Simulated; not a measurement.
# The cost of calculations on CH3FO2W

CH3FO2W (SMILES [CH3][W](=[O])(=[O])[F]) has 8 atoms, and is taken here as neutral and with spin multiplicity 3, which need not be its ground state. A run at the B2PLYP/def2-SVP level (103 basis functions) needed 30 s, on 4 threads of an Intel Xeon Platinum 8488C (Sapphire Rapids).

Neighbour distances: W–F 1.86 Å, W–O 1.70 Å, W–C 2.10 Å, C–H 1.09 Å. Single points with forces, computed with an electronic-structure code. Settings: core potential. Each one ran with 4 threads of an Intel Xeon Platinum 8488C (Sapphire Rapids).

| Method | Basis | Energy (hartree) | Dipole (D) | Wall time | Notes |
| --- | --- | --- | --- | --- | --- |
| B97 | def2-mTZVP (131 functions) | −357.29902 | 1.26 | 16 s | restricted open-shell |
| B2PLYP | def2-SVP (103 functions) | −356.65537 | – | 30 s | 4 frozen orbitals; unrestricted |

No ratio is drawn from the two times, since the runs differ in settings.

The B2PLYP/def2-SVP run was launched with `dft run in.yaml --threads 4 --pin off --events-out ev --progress --plain --max-ram 10444MiB`.

Each time is the wall time of a single run on a shared host, where other jobs can slow it. The times of the program are those of a development build of December 2026. Unless noted, its times include a search for a lower state from other starts. The results hold for the settings shown, and need not be converged.
